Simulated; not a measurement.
# How long does PBE0 take for K2Cl2?

K2Cl2 has 4 atoms, and is taken here with a charge of −1 and with spin multiplicity 2. A run at the PBE0-D4/def2-TZVPD level (164 basis functions) took 6.5 s, on 4 threads of an AMD EPYC 7R43 (Zen 3), building on an earlier run. Every run below took under a minute.

Neighbour distances: K–K 3.93 Å, K–Cl 2.88 Å. Single points, computed with an electronic-structure code. Settings: def2-TZVPD (164 functions); unrestricted; no search from other starts; started from an earlier run. Each run used 4 threads of an AMD EPYC 7R43 (Zen 3).
- PBE-D4: 4.1 s; energy −2119.69254 hartree
- r²SCAN-D4: 10 s; energy −2120.37339 hartree
- PBE0-D4: 6.5 s; energy −2119.86176 hartree

No ratio to PBE-D4 is drawn for r²SCAN-D4 or PBE0-D4, because of a start from an earlier run. The highest filled level lies above zero in at least one run, where the extra charge is then held only by the finite basis.

The PBE0-D4 run was launched with `dft run in.yaml --threads 4 --pin off --events-out ev --progress --plain --max-ram 3916MiB`.

Times are wall-clock times, each measured once on a host shared with other jobs, which makes it rough. The times of the program are those of a development build of December 2026. Results belong to these settings; their convergence is not shown here.
